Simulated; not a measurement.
# How long does CCSDT(Q) take for HfO3?

HfO3 has 4 atoms, and is taken here as neutral and with spin multiplicity 1. A run at the CCSDT(Q)/def2-SVP level (74 basis functions) took 12 s, on one NVIDIA H100 GPU and 2 threads of an AMD EPYC 7R13 (Zen 3).

Neighbour distances: Hf–O 1.77 to 1.94 Å, O–O 1.49 Å. Single points, run with an electronic-structure code. Settings: def2-SVP (74 functions); core potential.

| Method | Energy (hartree) | Correlation energy (hartree) | HOMO–LUMO gap (eV) | Wall time | Hardware | Notes |
| --- | --- | --- | --- | --- | --- | --- |
| PBE | −273.29635 | – | 1.45 | 3.7 s | 1 thread, AMD EPYC 7R13 (Zen 3) |  |
| r²SCAN | −273.39778 | – | – | 3.3 s | 1 thread, AMD EPYC 7R13 (Zen 3) |  |
| HF | −271.79277 | – | – | 3.6 s | 1 thread, AMD EPYC 7R13 (Zen 3) | unrestricted |
| B3LYP | −273.49119 | – | – | 1.6 s | 1 thread, AMD EPYC 7R13 (Zen 3) |  |
| PBE0 | −273.22386 | – | 3.61 | 2.1 s | 1 thread, AMD EPYC 7R13 (Zen 3) |  |
| ωB97M-V | −273.33208 | – | 7.19 | 6.5 s | 1 thread, AMD EPYC 7R13 (Zen 3) |  |
| B2PLYP | −273.12545 | – | – | 3.6 s | 1 thread, AMD EPYC 7R13 (Zen 3) | 7 frozen orbitals |
| RPA@PBE | −272.71671 | −0.99388 | – | 5.5 s | 1 thread, AMD EPYC 7R13 (Zen 3) | 7 frozen orbitals |
| SC-NEVPT2(8,8) | −272.44535 | – | – | 13 s | 1 × NVIDIA H100 + 2 threads, AMD EPYC 7R13 (Zen 3) | frozen core |
| CCSD(T) | −272.48828 | −0.69551 | – | 2.7 s | 1 thread, AMD EPYC 7R13 (Zen 3) | 7 frozen orbitals |
| CCSDT(Q) | −272.49255 | −0.69976 | – | 12 s | 1 × NVIDIA H100 + 2 threads, AMD EPYC 7R13 (Zen 3) | 7 frozen orbitals |

On like hardware and at like settings, B2PLYP took about as long as PBE, RPA@PBE about 1.5 times as long and CCSD(T) about 0.73 times as long. A ratio under one can come from fewer iterations or a quieter host. No ratio to PBE is drawn for SC-NEVPT2(8,8) or CCSDT(Q), since the runs differ in hardware. CCSDT(Q) lies 4.27 millihartree below CCSD(T). A busy host probably lengthened the runs of SC-NEVPT2(8,8) and CCSDT(Q).

The CCSDT(Q) run was launched with `dft run in.yaml --threads 2 --pin off --events-out ev --progress --plain --max-ram 24576MiB --backend cuda --devices 0, --max-vram 18GiB`.

Times are wall-clock times, each measured once on a shared host, where other jobs can slow it. Other jobs may have used the GPU too. The times of the program are those of a development build of December 2026. Unless noted, its times include a search for a lower state from other starts. Results belong to these settings; their convergence is not shown here.
